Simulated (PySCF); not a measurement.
The cost of calculations on C5H5F3GdN

C5H5F3GdN has 15 atoms, and is taken here as neutral and with spin multiplicity 1. A run at the B3LYP level (184 basis functions) needed 13 s in PySCF, on 4 threads of an Arm Neoverse V1, building on an earlier run. Every run below took under a minute.

Neighbour distances include: Gd–F 2.06 to 2.07 Å, Gd–N 2.53 Å, C–N 1.35 Å, C–C 1.40 Å. Single points with forces, computed with PySCF 2.14.0. Settings: Gd lcecp-1-SVP with ECP53, F def2-SVP, N def2-SVP, C def2-SVP, H def2-SVP (184 functions); density fitting; 7 f electrons in the core, outside the multiplicity; started from an earlier run. Each one ran with 4 threads of an Arm Neoverse V1.

Method     Energy (hartree)  HOMO–LUMO gap (eV)  Dipole (D)  Wall time
BLYP       −583.45842        4.00                8.58        12 s
M06-L      −583.53767        4.30                8.54        20 s
B3LYP      −583.62159        6.15                8.75        13 s
CAM-B3LYP  −583.36904        8.91                8.81        18 s

No ratio to BLYP is drawn for M06-L, B3LYP or CAM-B3LYP, because of a start from an earlier run.

The B3LYP run was launched with:
    OMP_NUM_THREADS=4 python run.py

Each time is the wall time of a single run on a shared host, where other jobs can slow it. Results belong to these settings; their convergence is not shown here.
